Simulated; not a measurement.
# What PBEsol and HSE06 cost for Li63O32

The system is a supercell of composition Li63O32 with a charge of +1 per cell. A run at the HSE06 level (95 atoms, 1×1×1 shifted k mesh) needed 98 s, on one NVIDIA GB300 GPU and 8 threads of an Arm Neoverse V2. Every run below took under five minutes.

Cell: 95 atoms, edges of 9.160 Å, angles of 90°, 8.09 Å³ per atom. Single point with forces, populations and analysis of states, computed with an electronic-structure code. Settings: plane waves to 420 eV with PAW; a 1×1×1 shifted k mesh; spin-polarised; symmetry off. HSE06 took 98 s on one NVIDIA GB300 GPU and 8 threads of an Arm Neoverse V2. Result: gap 0.36 eV, largest force 0.212 eV/Å, net moment 2.00 μB.

At one k point in this cell, the results of HSE06 may be off.

Starting cell: 95 atoms, edges of 9.160 Å, angles of 90°, 8.09 Å³ per atom. Its atoms' positions may differ from those above. Relaxation of the atoms, computed with an electronic-structure code. Further output: populations. Settings: plane waves to 420 eV with PAW; a 1×1×1 shifted k mesh; no spin polarisation; symmetry off. PBEsol took 71 s on 7 threads of an Arm Neoverse V2. Result: no gap.

The HSE06 run was launched with `dft run in.yaml --threads 8 --pin off --max-ram 118750MiB --runs-dir r --events-out ev --progress --plain --backend cuda --devices 0,`.

Times are wall-clock times, each measured once on a shared host, where other jobs can slow it. Other jobs may have used the GPU too. The times of the program are those of a development build of December 2026. With spin, its times can include a search for a lower state. Gaps lie between the cell's highest filled and lowest empty level on the k mesh. The 1×1×1 mesh is coarse, and a denser one would cost more. The results hold for the settings shown, and need not be converged.
